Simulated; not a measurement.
# B3N3: results and run times by method

B3N3 has 6 atoms, and is taken here as neutral and with spin multiplicity 1. A run at the PBE0-D4/def2-TZVP level (186 basis functions) took 3.4 s, on 4 threads of an Arm Neoverse V1, building on an earlier run.

Neighbour distances: B–N 1.31 to 1.34 Å. Single points, computed with an electronic-structure code. Settings: def2-TZVP (186 functions); no search from other starts; started from an earlier run. Each one ran with 4 threads of an Arm Neoverse V1.

| Method | Energy (hartree) | HOMO–LUMO gap (eV) | Dipole (D) | Wall time | Notes |
| --- | --- | --- | --- | --- | --- |
| PBE-D4 | −238.48881 | – | 3.59 | 2.4 s | also forces |
| B97M-V | −238.79570 | 0.15 | – | 9.0 s |  |
| r²SCAN-D4 | −238.63902 | – | – | 4.8 s |  |
| CAM-B3LYP-D4 | −238.62781 | 1.93 | – | 3.5 s |  |
| PBE0-D4 | −238.46212 | 0.81 | – | 3.4 s |  |

No ratio to PBE-D4 is drawn for the higher levels, since the runs differ in settings.

The PBE0-D4 run was launched with `dft run in.yaml --threads 4 --pin off --events-out ev --progress --plain --max-ram 3916MiB`.

Times are wall-clock times, each measured once on a host shared with other jobs, which makes it rough. The times of the program are those of a development build of December 2026. The results hold for the settings shown, and need not be converged.
